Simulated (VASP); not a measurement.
# Cr2SbAs: results and run times by method

The system is a crystal of composition Cr2SbAs. A run at the r²SCAN level (4 atoms, 6×6×4 k mesh) needed 6.0 min in VASP, with 1 MPI rank on an Intel Xeon.

Cell: 4 atoms, space group P-6m2, edges of 3.812, 3.812 and 5.872 Å, angles of 90°, 90° and 120°, 18.48 Å³ per atom. Single points with forces, stress and populations, run with VASP 6.6.1.
- LDA+SOC (plane waves to 500 eV with PAW (As, Cr_pv, Sb); 7×7×4 mesh; noncollinear spin): 9.5 min with 1 MPI rank on an Intel Xeon Platinum 8488C (Sapphire Rapids); pressure −10.4 GPa, largest force 0.248 eV/Å
- PBEsol (plane waves to 520 eV with PAW (As, Cr_pv, Sb); 12×12×8 mesh; spin-polarised): 4.9 min with 1 MPI rank on an AMD EPYC (Zen 5); no gap, pressure −5.2 GPa, largest force 0.079 eV/Å, net moment 5.36 μB
- r²SCAN (plane waves to 550 eV with PAW (As, Cr_pv, Sb); 6×6×4 mesh; spin-polarised): 6.0 min with 1 MPI rank on an Intel Xeon; no gap, pressure 3.3 GPa, largest force 0.006 eV/Å, net moment 6.09 μB

No ratio to LDA+SOC is drawn for r²SCAN, since the runs differ in hardware and settings. The time of r²SCAN includes a first step with PBE, which took 1.8 min.

Each step of the r²SCAN run was launched with `mpirun -np 1 vasp_std > vasp.out`.

Each time is the wall time of a single run on a shared host, where other jobs can slow it. The results hold for the settings shown, and need not be converged.
